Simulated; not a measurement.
# What HF and r²SCAN cost for C4H5B2Br

C4H5B2Br (SMILES BB1C=CC(Br)=C1) has 12 atoms, and is taken here as neutral and with spin multiplicity 1. A run at the r²SCAN-D4/def2-SVP level (141 basis functions) finished in 8.4 s, on 2 threads of an AMD EPYC (Zen 3).

Neighbour distances include: C–Br 1.89 Å, C–C 1.33 to 1.48 Å, B–C 1.58 to 1.60 Å, B–B 1.61 Å. Single points, run with an electronic-structure code. Each run used 2 threads of an AMD EPYC (Zen 3).

| Method | Basis | Energy (hartree) | HOMO–LUMO gap (eV) | Wall time | Notes |
| --- | --- | --- | --- | --- | --- |
| r²SCAN-D4 | def2-SVP (141 functions) | −2778.59261 | 2.13 | 8.4 s | no search from other starts |
| HF | STO-3G (53 functions) | −2745.85385 | – | 1.8 s |  |

No ratio is drawn from the two times, since the runs differ in settings.

The r²SCAN-D4/def2-SVP run was launched with `dft run input.yaml --threads 2 --pin off --max-ram 5220MiB --events-out events.jsonl --progress --plain --runs-dir runs`.

Times are wall-clock times, each measured once on a host shared with other jobs, which makes it rough. The program was a development build of December 2026, and later builds may differ in speed. Unless noted, its times include a search for a lower state from other starts. Results belong to these settings; their convergence is not shown here.
